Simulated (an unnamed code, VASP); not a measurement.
# How long does r²SCAN take for Be2As3P?

The system is a crystal of composition Be2As3P. A relaxation of cell and atoms at the r²SCAN+rVV10 level (6 atoms, 12×12×4 k mesh) took 52 min in VASP, with 1 MPI rank on an AMD EPYC (Zen 5).

Starting cell: 6 atoms, space group P-3m1, edges of 3.482, 3.482 and 8.676 Å, angles of 90°, 90° and 120°, 15.18 Å³ per atom. Relaxation of cell and atoms, computed with VASP 6.6.1. Settings: plane waves to 660 eV with PAW (As, Be, P); a 12×12×4 k mesh; no spin polarisation. r²SCAN+rVV10 took 52 min with 1 MPI rank on an AMD EPYC (Zen 5). Result: relaxed volume 15.45 Å³/atom, no gap.

The time of r²SCAN+rVV10 includes a first relaxation with PBE, which took 7.1 min.

Starting cell: 6 atoms, space group P1, edges of 3.471, 3.430 and 8.727 Å, angles of 90.2°, 89.7° and 120.8°, 14.88 Å³ per atom. Relaxation of cell and atoms, run with the unnamed code. Settings: plane waves to 420 eV with PAW; a 6×6×2 k mesh; no spin polarisation; PBEsol. Result: relaxed volume 17.03 Å³/atom, no gap.

Each step of the r²SCAN+rVV10 run was launched with `mpirun -np 1 vasp_std > vasp.out`.

Times are wall-clock times, each measured once on a shared host, where other jobs can slow it. The results hold for the settings shown, and need not be converged.
